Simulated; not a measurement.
C3N3Si at 11 levels of theory: results, times and hardware

C3N3Si (SMILES N#C[Si](C#N)C#N) has 7 atoms, and is taken here as neutral and with spin multiplicity 2. A run at the CCSD(T)/def2-TZVPP level (228 basis functions) finished in 21 min, on 4 threads of an Arm Neoverse V1.

Neighbour distances: Si–C 1.81 Å, C–N 1.15 Å. Single points, computed with an electronic-structure code. Settings: unrestricted. Each run used 4 threads of an Arm Neoverse V1.

Method      Basis                       Energy (hartree)  Correlation energy (hartree)  Dipole (D)  Wall time  Notes
LDA         def2-TZVPP (228 functions)  −564.57642        –                             –           1.7 s
revPBE-D4   def2-TZVPP (228 functions)  −567.99489        –                             –           3.1 s
B97M-V      def2-TZVPP (228 functions)  −568.00475        –                             –           11 s
r²SCAN-D4   def2-TZVPP (228 functions)  −567.92116        –                             2.03        8.5 s      also forces
HSE06-D4    def2-TZVPP (228 functions)  −567.62911        –                             –           6.0 s
PBE0-D4     def2-TZVPP (228 functions)  −567.64936        –                             –           5.0 s
r²SCANh-D4  def2-TZVPP (228 functions)  −567.89803        –                             –           9.5 s
PBE-QIDH    def2-TZVPP (228 functions)  −567.50995        –                             –           10 s       11 frozen orbitals
MP2         def2-QZVPP (412 functions)  −567.10613        −1.12707                      –           48 s       11 frozen orbitals
RPA@PBE     def2-TZVPP (228 functions)  −567.54658        −1.66525                      –           8.0 s      11 frozen orbitals
CCSD(T)     def2-TZVPP (228 functions)  −567.10090        −1.14080                      –           21 min     11 frozen orbitals

No ratio to LDA/def2-TZVPP is drawn for the higher levels, because of different settings or searches for a lower state. ⟨S²⟩ of the unrestricted determinant reaches 0.99, against 0.75 for a pure spin state.

The CCSD(T)/def2-TZVPP run was launched with:
    dft run in.yaml --threads 4 --pin off --events-out ev --progress --plain --max-ram 10444MiB

Each time is the wall time of a single run on a shared host, where other jobs can slow it. The program was a development build of December 2026, and later builds may differ in speed. Unless noted, its times include a search for a lower state from other starts. Results belong to these settings; their convergence is not shown here.
